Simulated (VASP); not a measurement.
What PBE and r²SCAN cost for AlC3

The system is a crystal of composition AlC3. A relaxation of cell and atoms at the r²SCAN level (4 atoms, 14×14×14 k mesh) took 5.2 min in VASP, with 1 MPI rank on an Intel Xeon.

Starting cell: 4 atoms, space group Pm-3m, edges of 3.208 Å, angles of 90°, 8.25 Å³ per atom. Relaxations of cell and atoms, computed with VASP 6.6.1. Settings: no spin polarisation.

Method         Basis                k mesh    Relaxed volume (Å³/atom)  Gap (eV)  Wall time  Hardware
PBE-D4         PAW (Al, C), 600 eV  8×8×8     8.50                      none      31 s       1 MPI rank, Intel Xeon Platinum 8481C (Sapphire Rapids)
revPBE-D3(BJ)  PAW (Al, C), 600 eV  8×8×8     7.94                      none      22 s       1 MPI rank, Intel Xeon Platinum 8481C (Sapphire Rapids)
r²SCAN         PAW (Al, C), 660 eV  14×14×14  8.12                      none      5.2 min    1 MPI rank, Intel Xeon

No ratio to PBE-D4 is drawn for r²SCAN, since the runs differ in hardware and settings. The time of r²SCAN includes a first relaxation with PBE, which took 36 s.

Each step of the r²SCAN run was launched with:
    mpirun -np 1 vasp_std > vasp.out

Each time is the wall time of a single run on a host shared with other jobs, which makes it rough. The results hold for the settings shown, and need not be converged.
